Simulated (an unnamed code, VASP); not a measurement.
# How long does HSE06 take for Cs2AgInCl6?

The system is a crystal of composition Cs2AgInCl6. A run at the HSE06 level (10 atoms, 4×4×4 k mesh) needed 1.8 min in the unnamed code, on one NVIDIA H100 GPU and 2 threads of an AMD EPYC 7R13 (Zen 3).

Cell: 10 atoms, space group Fm-3m, edges of 7.437 Å, angles of 60°, 29.09 Å³ per atom. Single points with forces, stress and bands on a path, run with the unnamed code. Settings: a 4×4×4 k mesh; no spin polarisation.
- PBE (plane waves to 420 eV with PAW): 6.9 s on 2 threads of an Arm Neoverse V1; gap 1.05 eV, pressure 1.3 GPa, largest force 0.123 eV/Å
- r²SCAN (plane waves to 500 eV with PAW): 15 s on 2 threads of an AMD EPYC 7R13 (Zen 3); gap 1.61 eV, pressure 0.0 GPa, largest force 0.001 eV/Å
- HSE06 (plane waves to 420 eV with PAW): 1.8 min on one NVIDIA H100 GPU and 2 threads of an AMD EPYC 7R13 (Zen 3); gap 2.42 eV, pressure 0.5 GPa, largest force 0.148 eV/Å
- PBE0 (plane waves to 420 eV with PAW): 1.9 min on one NVIDIA H100 GPU and 2 threads of an AMD EPYC 7R13 (Zen 3); gap 3.12 eV, pressure 0.4 GPa, largest force 0.160 eV/Å

No ratio to PBE is drawn for r²SCAN, HSE06 or PBE0, since the runs differ in hardware or settings. From PBE to HSE06 the gap goes from 1.05 to 2.42 eV.

Starting cell: 10 atoms, space group Fm-3m, edges of 7.403 Å, angles of 60°, 28.69 Å³ per atom. Relaxations of cell and atoms, run with VASP 6.6.1. Settings: a 4×4×4 k mesh; no spin polarisation. Hardware for each run: 1 MPI rank on an Intel Xeon.
- LDA (plane waves to 500 eV with PAW (Ag, Cl, Cs_sv, In_d)): relaxed volume 26.52 Å³/atom, gap 0.64 eV
- r²SCAN (plane waves to 600 eV with PAW (Ag, Cl, Cs_sv, In_d)): relaxed volume 29.08 Å³/atom, gap 1.57 eV

Each step of the r²SCAN (VASP) run was launched with `mpirun -np 1 vasp_std > vasp.out`.

Each time is the wall time of a single run on a shared host, where other jobs can slow it. Other jobs may have used the GPU too. The unnamed code was a development build of December 2026, and later builds may differ in speed. Gaps are read on the k mesh, which can miss the band edges. The results hold for the settings shown, and need not be converged.
